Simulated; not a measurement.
# SnSiNH3Cl: results and run times by method

SnSiNH3Cl (SMILES N[Si](Cl)=[SnH]) has 7 atoms, and is taken here as neutral and with spin multiplicity 2. A run at the r²SCAN-D4/def2-SVP level (91 basis functions) took 3.6 s, on 2 threads of an AMD EPYC 7R43 (Zen 3). Every run below took under ten seconds.

Neighbour distances include: Sn–Si 2.49 Å, Si–Cl 2.05 Å, Si–N 1.71 Å, Sn–H 1.79 Å. Single points, computed with an electronic-structure code. Settings: unrestricted. Each one ran with 2 threads of an AMD EPYC 7R43 (Zen 3).
- r²SCAN-D4 (def2-SVP, 91 functions; no search from other starts; core potential): 3.6 s; energy −1020.30950 hartree
- HF (STO-3G, 53 functions): 2.9 s; energy −6758.95754 hartree

No cost ratio is given, since the runs differ in settings.

The r²SCAN-D4/def2-SVP run was launched with `dft run input.yaml --threads 2 --pin off --max-ram 4350MiB --events-out events.jsonl --progress --plain --runs-dir runs`.

Each time is the wall time of a single run on a host shared with other jobs, which makes it rough. The program was a development build of December 2026, and later builds may differ in speed. Unless noted, its times include a search for a lower state from other starts. The results hold for the settings shown, and need not be converged.
